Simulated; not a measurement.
# GaGeH5 at 5 levels of theory: results, times and hardware

GaGeH5 has 7 atoms, and is taken here with a charge of −1 and with spin multiplicity 2. A run at the MP2/def2-TZVP level (126 basis functions) took 5.4 s, on 1 thread of an Arm Neoverse V1. Every run below took under a minute.

Neighbour distances: Ga–Ge 2.47 Å, Ge–H 1.57 to 1.58 Å, Ga–H 1.60 Å. Single points, run with an electronic-structure code. Settings: def2-TZVP (126 functions); unrestricted. Each one ran with 1 thread of an Arm Neoverse V1.
- PBE: 6.3 s; energy −4004.24404 hartree
- r²SCAN: 16 s; energy −4004.84630 hartree
- HF: 5.1 s; energy −4001.51376 hartree
- B3LYP: 9.3 s; energy −4004.97262 hartree
- MP2 (18 frozen orbitals): 5.4 s; energy −4002.01064 hartree, correlation energy −0.49688 hartree

No ratio to PBE is drawn for r²SCAN, B3LYP or MP2, because of searches for a lower state.

The MP2 run was launched with `dft run job.yaml --threads 1 --pin off --max-ram 3480MiB --events-out events.jsonl --progress --plain --runs-dir runs`.

Each time is the wall time of a single run on a shared host, where other jobs can slow it. The program was a development build of December 2026, and later builds may differ in speed. Unless noted, its times include a search for a lower state from other starts. Results belong to these settings; their convergence is not shown here.
